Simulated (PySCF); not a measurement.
The cost of calculations on C6H9F

C6H9F (SMILES C=C1CCC1CF) has 16 atoms, and is taken here as neutral and with spin multiplicity 1. An NMR calculation at the PBE0/pcSseg-1 level (164 basis functions) needed 15 s in PySCF, on 1 thread of an Intel Xeon 6975P-C (Granite Rapids). Every run below took under a minute.

Neighbour distances: C–F 1.37 Å, C–C 1.33 to 1.55 Å, C–H 1.09 to 1.10 Å. NMR calculations, run with PySCF 2.14.0 (with in-house routines). Settings: pcSseg-1 (164 functions); density fitting. Hardware for each run: 1 thread of an Intel Xeon 6975P-C (Granite Rapids).

Method  Mean C shielding (ppm)  Mean H shielding (ppm)  HOMO–LUMO gap (eV)  Wall time  Notes
B97-2   108.4                   27.86                   6.96                14 s
PBE0    107.9                   27.62                   7.29                15 s       continuum solvent, methanol

No ratio is drawn from the two times, since the runs differ in settings.

Times are wall-clock times, each measured once on a host shared with other jobs, which makes it rough. Results belong to these settings; their convergence is not shown here.
